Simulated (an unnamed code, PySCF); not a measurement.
# Timings for C2H3FGe: PBE, CCSD(T) and more

C2H3FGe (SMILES C#[C][GeH2][F]) has 7 atoms, and is taken here as neutral and with spin multiplicity 1. A run at the CCSD(T)/cc-pVDZ level (84 basis functions) took 8.7 s in the unnamed code, on 1 thread of an AMD EPYC 9R45 (Zen 5).

Neighbour distances include: Ge–F 1.74 Å, Ge–C 1.89 Å, C–C 1.20 Å, Ge–H 1.53 Å. Single points, run with the unnamed code. Settings: cc-pVDZ (84 functions). Each run used 1 thread of an AMD EPYC 9R45 (Zen 5).

| Method | Energy (hartree) | Correlation energy (hartree) | HOMO–LUMO gap (eV) | Wall time | Notes |
| --- | --- | --- | --- | --- | --- |
| PBE | −2254.27085 | – | 5.64 | 2.6 s |  |
| SVWN5 | −2250.26708 | – | 5.53 | 1.8 s |  |
| r²SCAN | −2254.68981 | – | 6.17 | 4.8 s |  |
| HF | −2252.23234 | – | 14.12 | 1.3 s |  |
| B3LYP | −2254.83746 | – | 7.34 | 3.0 s |  |
| PBE0 | −2254.33533 | – | 7.82 | 3.0 s |  |
| ωB97M-V | −2254.61707 | – | 12.09 | 19 s |  |
| PBE-QIDH | −2253.89692 | – | – | 3.9 s | 12 frozen orbitals |
| MP2 | −2252.78236 | −0.55003 | – | 1.5 s | 12 frozen orbitals |
| RPA@PBE | −2253.05593 | −0.87150 | – | 3.6 s | 12 frozen orbitals |
| CCSD(T) | −2252.82863 | −0.59630 | – | 8.7 s | 12 frozen orbitals |

On like hardware and at like settings, r²SCAN took about 1.8 times as long as PBE, and ωB97M-V about 7.0 times. No ratio to PBE is drawn for some of the others, because of different settings or possibly different loads on the hosts. MP2 gives 92 % of the correlation energy of CCSD(T).

The geometry is the same as above. Single points, computed with PySCF 2.14.0. Each one ran with 1 thread of an Arm Neoverse V1.

| Method | Basis | Energy (hartree) | Correlation energy (hartree) | HOMO–LUMO gap (eV) | Notes |
| --- | --- | --- | --- | --- | --- |
| MP2 | 6-31G* (80 functions) | −2252.62154 | −0.66183 | – | 12 frozen orbitals |
| G₀W₀@r2SCAN | cc-pVTZ (175 functions) | – | – | 12.05 |  |

The GW gap is that between quasiparticle levels.

The CCSD(T)/cc-pVDZ run was launched with `dft run molecule.yaml --threads 1 --pin off --max-ram 2610MiB --events-out events.jsonl --progress --plain --runs-dir runs`.

Each time is the wall time of a single run on a host shared with other jobs, which makes it rough. The times of the unnamed code are those of a development build of December 2026. Unless noted, its times include a search for a lower state from other starts. The results hold for the settings shown, and need not be converged.
